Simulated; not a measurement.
# How long does HSE06 take for MnSi128C128?

The system is a supercell of composition MnSi128C128 with a charge of +1 per cell. A run at the HSE06 level (257 atoms, 1×1×1 shifted k mesh) needed 3.2 min, on one NVIDIA GB200 GPU and 8 threads of an Arm Neoverse V2. Every run below took under five minutes.

Cell: 257 atoms, edges of 12.312, 10.663 and 20.152 Å, angles of 90°, 10.29 Å³ per atom. Single point with forces, populations and analysis of states, computed with an electronic-structure code. Settings: plane waves to 420 eV with PAW; a 1×1×1 shifted k mesh; no spin polarisation; symmetry off. HSE06 took 3.2 min on one NVIDIA GB200 GPU and 8 threads of an Arm Neoverse V2. Result: gap 3.07 eV, largest force 0.423 eV/Å.

Starting cell: 257 atoms, edges of 12.312, 10.663 and 20.152 Å, angles of 90°, 10.29 Å³ per atom. Its atoms' positions may differ from those above. Relaxation of the atoms, computed with an electronic-structure code. Further output: populations. Settings: plane waves to 420 eV with PAW; a 1×1×1 shifted k mesh; no spin polarisation; symmetry off. PBEsol took 14 s on one NVIDIA GB200 GPU and 8 threads of an Arm Neoverse V2. Result: gap 1.36 eV.

The HSE06 run was launched with `dft run in.yaml --threads 8 --pin off --max-ram 118750MiB --runs-dir r --events-out ev --progress --plain --backend cuda --devices 0, --max-vram 170GiB`.

Each time is the wall time of a single run on a shared host, where other jobs can slow it. Other jobs may have used the GPU too. The program was a development build of December 2026, and later builds may differ in speed. Gaps lie between the cell's highest filled and lowest empty level on the k mesh. The results hold for the settings shown, and need not be converged.
